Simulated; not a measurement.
# How long does CCSD(T) take for C2H8Si2?

C2H8Si2 has 12 atoms, and is taken here with a charge of +1 and with spin multiplicity 2. A run at the CCSD(T)/def2-SVP level (104 basis functions) needed 18 s, on 2 threads of an Arm Neoverse V1.

Neighbour distances: Si–Si 2.56 Å, Si–C 1.84 to 1.87 Å, Si–H 1.48 Å, C–H 1.10 to 1.11 Å. Single points, run with an electronic-structure code. Settings: unrestricted. Each run used 2 threads of an Arm Neoverse V1.
- MP2 (def2-TZVPP, 258 functions; 12 frozen orbitals): 8.4 s; energy −658.58905 hartree, correlation energy −0.56088 hartree
- CCSD(T) (def2-SVP, 104 functions; 12 frozen orbitals): 18 s; energy −658.26528 hartree, correlation energy −0.53449 hartree

No ratio is drawn from the two times, since the runs differ in settings.

The CCSD(T)/def2-SVP run was launched with `dft run input.yaml --threads 2 --pin off --max-ram 4350MiB --events-out events.jsonl --progress --plain --runs-dir runs`.

Each time is the wall time of a single run on a shared host, where other jobs can slow it. The program was a development build of December 2026, and later builds may differ in speed. Unless noted, its times include a search for a lower state from other starts. Results belong to these settings; their convergence is not shown here.
